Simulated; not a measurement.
# The cost of calculations on Li3

Li3 has 3 atoms, and is taken here with a charge of +1 and with spin multiplicity 3, which need not be its ground state. A run at the CCSD(T)/def2-TZVPP level (57 basis functions) took 0.35 s, on 4 threads of an Arm Neoverse V2, building on an earlier run.

No bond of normal length joins Li, Li and Li, which come within 3.22 Å. Single points, run with an electronic-structure code. Settings: unrestricted; no search from other starts. Each run used 4 threads of an Arm Neoverse V2.

| Method | Basis | Energy (hartree) | Correlation energy (hartree) | Wall time | Notes |
| --- | --- | --- | --- | --- | --- |
| PBE | def2-TZVP (42 functions) | −22.25048 | – | 0.25 s | started from an earlier run |
| revPBE | def2-TZVP (42 functions) | −22.32263 | – | 0.25 s | started from an earlier run |
| r²SCAN | def2-TZVP (42 functions) | −22.31031 | – | 0.60 s | started from an earlier run |
| HF | STO-3G (15 functions) | −21.85540 | – | 0.05 s |  |
| LC-ωPBE | def2-TZVP (42 functions) | −22.28205 | – | 0.35 s | started from an earlier run |
| r²SCANh | def2-TZVP (42 functions) | −22.30963 | – | 0.60 s | started from an earlier run |
| ωB97M-V | def2-TZVP (42 functions) | −22.27349 | – | 0.85 s | started from an earlier run |
| PBE-QIDH | def2-TZVP (42 functions) | −22.28003 | – | 0.25 s | no frozen orbitals; started from an earlier run |
| MP2 | def2-TZVP (42 functions) | −22.26180 | −0.09225 | 0.10 s | no frozen orbitals; started from an earlier run |
| RPA@PBE | def2-TZVP (42 functions) | −22.38473 | −0.22139 | 0.30 s | no frozen orbitals; started from an earlier run |
| CCSD(T) | def2-TZVPP (57 functions) | −22.27928 | −0.10677 | 0.35 s | no frozen orbitals; started from an earlier run |

No ratio to PBE/def2-TZVP is drawn for the higher levels, because of different settings or a start from an earlier run.

The CCSD(T)/def2-TZVPP run was launched with `dft run in.yaml --threads 4 --pin off --events-out ev --progress --plain --max-ram 3916MiB`.

Each time is the wall time of a single run on a shared host, where other jobs can slow it. The program was a development build of December 2026, and later builds may differ in speed. Results belong to these settings; their convergence is not shown here.
